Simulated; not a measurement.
# Timings for C2Hf2: PBE, CCSD(T) and more

C2Hf2 has 4 atoms, and is taken here as neutral and with spin multiplicity 1. A run at the CCSD(T)/def2-TZVPP level (174 basis functions) took 95 s, on 4 threads of an Arm Neoverse N1, building on an earlier run. Every run below took under five minutes.

Neighbour distances: Hf–Hf 2.85 Å, Hf–C 2.02 Å. Single points, computed with an electronic-structure code. Settings: no search from other starts; core potential; started from an earlier run. Each one ran with 4 threads of an Arm Neoverse N1.

| Method | Basis | Energy (hartree) | Correlation energy (hartree) | HOMO–LUMO gap (eV) | Dipole (D) | Wall time | Notes |
| --- | --- | --- | --- | --- | --- | --- | --- |
| PBE-D4 | def2-TZVP (142 functions) | −172.00390 | – | 1.42 | 3.52 | 2.9 s | also forces |
| r²SCAN-D4 | def2-TZVP (142 functions) | −172.02458 | – | 1.53 | – | 5.5 s |  |
| HF | def2-TZVP (142 functions) | −170.38442 | – | 5.13 | – | 1.3 s |  |
| B3LYP-D4 | def2-TZVP (142 functions) | −172.05888 | – | 2.21 | – | 3.2 s |  |
| HSE06-D4 | def2-TZVP (142 functions) | −171.90110 | – | 1.77 | – | 3.2 s |  |
| PBE0-D4 | def2-TZVP (142 functions) | −171.90468 | – | 2.46 | – | 2.7 s |  |
| MP2 | def2-TZVP (142 functions) | −171.37151 | −0.98708 | – | – | 2.2 s | 2 frozen orbitals |
| RPA@PBE | def2-TZVP (142 functions) | −171.67198 | −1.35235 | – | – | 5.5 s | 2 frozen orbitals |
| CCSD(T) | def2-TZVPP (174 functions) | −171.43933 | −1.05128 | – | – | 95 s | 2 frozen orbitals |

No ratio to PBE-D4/def2-TZVP is drawn for the higher levels, since the runs differ in settings.

The CCSD(T)/def2-TZVPP run was launched with `dft run in.yaml --threads 4 --pin off --events-out ev --progress --plain --max-ram 3916MiB`.

Each time is the wall time of a single run on a shared host, where other jobs can slow it. The program was a development build of December 2026, and later builds may differ in speed. The results hold for the settings shown, and need not be converged.
